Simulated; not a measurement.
How long does HSE06 take for LiGa47O72?

The system is a supercell of composition LiGa47O72 with a charge of −2 per cell. A run at the HSE06 level (120 atoms, 1×1×1 k mesh) finished in 2.0 min, on one NVIDIA H100 GPU and 4 threads of an AMD EPYC 7R13 (Zen 3). Every run below took under five minutes.

Cell: 120 atoms, edges of 12.277, 9.142 and 11.621 Å, angles of 90°, 103.7° and 90°, 10.56 Å³ per atom. Single points with forces, populations and analysis of states, computed with an electronic-structure code. Settings: no spin polarisation. Hardware for each run: one NVIDIA H100 GPU and 4 threads of an AMD EPYC 7R13 (Zen 3).

Method  Basis        k mesh         Gap (eV)  Largest force (eV/Å)  Wall time  Notes
PBE     PAW, 420 eV  1×1×1 shifted  2.90      0.247                 19 s       symmetry off
PBEsol  PAW, 420 eV  1×1×1          1.90      0.045                 14 s
r²SCAN  PAW, 500 eV  1×1×1 shifted  3.49      0.206                 23 s       symmetry off
HSE06   PAW, 420 eV  1×1×1          3.76      0.343                 2.0 min

No ratio to PBE is drawn for r²SCAN or HSE06, since the runs differ in settings. The gap is 1.86 eV wider with HSE06 than with PBEsol. A busy host probably lengthened the run of PBE.

Starting cell: 120 atoms, edges of 12.277, 9.142 and 11.621 Å, angles of 90°, 103.7° and 90°, 10.56 Å³ per atom. Its atoms' positions may differ from those above. Relaxation of the atoms, computed with an electronic-structure code. Further output: populations and analysis of states. Settings: plane waves to 420 eV with PAW; a 1×1×1 shifted k mesh; no spin polarisation; symmetry off. HSE06 took 74 s on one NVIDIA GB200 GPU and 8 threads of an Arm Neoverse V2. Result: gap 4.46 eV.

The HSE06 (single point) run was launched with:
    dft run in.yaml --threads 4 --pin off --max-ram 61750MiB --runs-dir r --events-out ev --progress --plain --backend cuda --devices 0, --max-vram 37GiB

Times are wall-clock times, each measured once on a shared host, where other jobs can slow it. Other jobs may have used the GPU too. The times of the program are those of a development build of December 2026. Gaps lie between the cell's highest filled and lowest empty level on the k mesh. Results belong to these settings; their convergence is not shown here.
